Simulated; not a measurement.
CH5AlOSe at 8 levels of theory: results, times and hardware

CH5AlOSe (SMILES C[Se][AlH][OH]) has 9 atoms, and is taken here as neutral and with spin multiplicity 1. A run at the CCSD(T)/def2-TZVPP level (222 basis functions) finished in 82 s, on 4 threads of an Arm Neoverse V2.

Neighbour distances include: Al–Se 2.31 Å, C–Se 1.97 Å, Al–O 1.69 Å, Al–H 1.58 Å. Single points, run with an electronic-structure code. Each run used 4 threads of an Arm Neoverse V2.

Method     Basis                       Energy (hartree)  Correlation energy (hartree)  HOMO–LUMO gap (eV)  Dipole (D)  Wall time  Notes
PBE-D4     def2-TZVPP (222 functions)  −2759.84174       –                             4.42                0.91        1.8 s      also forces
r²SCAN-D4  def2-TZVPP (222 functions)  −2760.37620       –                             4.99                0.92        3.9 s      also forces
B3LYP-D4   def2-TZVPP (222 functions)  −2760.54922       –                             5.84                0.92        3.3 s      also forces
PBE0-D4    def2-TZVPP (222 functions)  −2759.94942       –                             6.27                –           2.2 s
ωB97X-V    def2-TZVPP (222 functions)  −2760.17521       –                             10.39               –           6.0 s
B2PLYP     def2-TZVPP (222 functions)  −2759.89363       –                             –                   –           3.8 s      16 frozen orbitals
MP2        def2-QZVPP (423 functions)  −2758.73372       −1.11232                      –                   –           14 s       16 frozen orbitals
CCSD(T)    def2-TZVPP (222 functions)  −2758.38967       −0.82846                      –                   –           82 s       16 frozen orbitals

With matching settings and hardware, r²SCAN-D4/def2-TZVPP took about 2.2 times as long as PBE-D4/def2-TZVPP, and B3LYP-D4/def2-TZVPP about 1.8 times. No ratio to PBE-D4/def2-TZVPP is drawn for the other higher levels, since the runs differ in settings.

The CCSD(T)/def2-TZVPP run was launched with:
    dft run in.yaml --threads 4 --pin off --events-out ev --progress --plain --max-ram 10444MiB

Times are wall-clock times, each measured once on a host shared with other jobs, which makes it rough. The program was a development build of December 2026, and later builds may differ in speed. Unless noted, its times include a search for a lower state from other starts. The results hold for the settings shown, and need not be converged.
